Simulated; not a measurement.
# Timings for CH6FInSn: HF and r²SCAN

CH6FInSn has 10 atoms, and is taken here as neutral and with spin multiplicity 1. A run at the r²SCAN-D4/def2-SVP level (110 basis functions) needed 1.8 s, on 2 threads of an Intel Xeon 6975P-C (Granite Rapids). Every run below took under ten seconds.

Neighbour distances include: In–Sn 3.16 Å, Sn–F 2.30 Å, In–F 2.33 Å, In–C 2.21 Å. Single points, run with an electronic-structure code. Each run used 2 threads of an Intel Xeon 6975P-C (Granite Rapids).

| Method | Basis | Energy (hartree) | HOMO–LUMO gap (eV) | Wall time | Notes |
| --- | --- | --- | --- | --- | --- |
| r²SCAN-D4 | def2-SVP (110 functions) | −545.91611 | 2.16 | 1.8 s | no search from other starts; core potential |
| HF | STO-3G (70 functions) | −11784.96832 | – | 0.95 s |  |

No cost ratio is given, since the runs differ in settings.

The r²SCAN-D4/def2-SVP run was launched with `dft run input.yaml --threads 2 --pin off --max-ram 4350MiB --events-out events.jsonl --progress --plain --runs-dir runs`.

Times are wall-clock times, each measured once on a host shared with other jobs, which makes it rough. The times of the program are those of a development build of December 2026. Unless noted, its times include a search for a lower state from other starts. The results hold for the settings shown, and need not be converged.
